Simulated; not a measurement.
# What PBE and PBE0 cost for C9H11BO2

C9H11BO2 has 23 atoms, and is taken here with a charge of +1 and with spin multiplicity 2. A run at the PBE0-D4/def2-TZVP level (438 basis functions) needed 62 s, on 4 threads of an Arm Neoverse V1.

Neighbour distances include: C–O 1.30 Å, B–O 1.57 Å, C–C 1.40 to 1.47 Å, B–C 1.61 Å. Single points, computed with an electronic-structure code. Settings: def2-TZVP (438 functions); unrestricted; no search from other starts. Hardware for each run: 4 threads of an Arm Neoverse V1.

| Method | Energy (hartree) | Wall time | Notes |
| --- | --- | --- | --- |
| PBE-D4 | −524.21911 | 23 s | started from an earlier run |
| revPBE-D4 | −524.77268 | 23 s | started from an earlier run |
| PBE0-D4 | −524.24000 | 62 s |  |

No ratio to PBE-D4 is drawn for PBE0-D4, since the runs differ in settings.

The PBE0-D4 run was launched with `dft run in.yaml --threads 4 --pin off --events-out ev --progress --plain --max-ram 6963MiB`.

Times are wall-clock times, each measured once on a shared host, where other jobs can slow it. The program was a development build of December 2026, and later builds may differ in speed. The results hold for the settings shown, and need not be converged.
